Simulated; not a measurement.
The cost of calculations on Na2Ta2AlSi

The system is a crystal of composition Na2Ta2AlSi. A run at the r²SCAN level (6 atoms, 12×12×6 k mesh) needed 39 s, on 1 thread of an Arm Neoverse V2. Every run below took under five minutes.

Cell: 6 atoms, space group P-3m1, edges of 4.486, 4.486 and 6.965 Å, angles of 90°, 90° and 120°, 20.23 Å³ per atom. Single points with forces and stress, computed with an electronic-structure code. Settings: a 12×12×6 k mesh; no spin polarisation. Each run used 1 thread of an Arm Neoverse V2.

Method  Basis        Gap (eV)  Pressure (GPa)  Largest force (eV/Å)  Wall time  Notes
PBE     PAW, 420 eV  none      0.0             0.002                 2.1 min    also bands on a path, DOS, Bader charges, populations and fields on a grid
r²SCAN  PAW, 500 eV  none      −1.3            0.109                 39 s

No ratio is drawn from the two times, since the runs differ in settings.

The r²SCAN run was launched with:
    dft run input.yaml --threads 1 --pin off --max-ram 2560MiB --backend cpu --events-out ev --progress --plain --runs-dir out

Each time is the wall time of a single run on a shared host, where other jobs can slow it. The times of the program are those of a development build of December 2026. The results hold for the settings shown, and need not be converged.
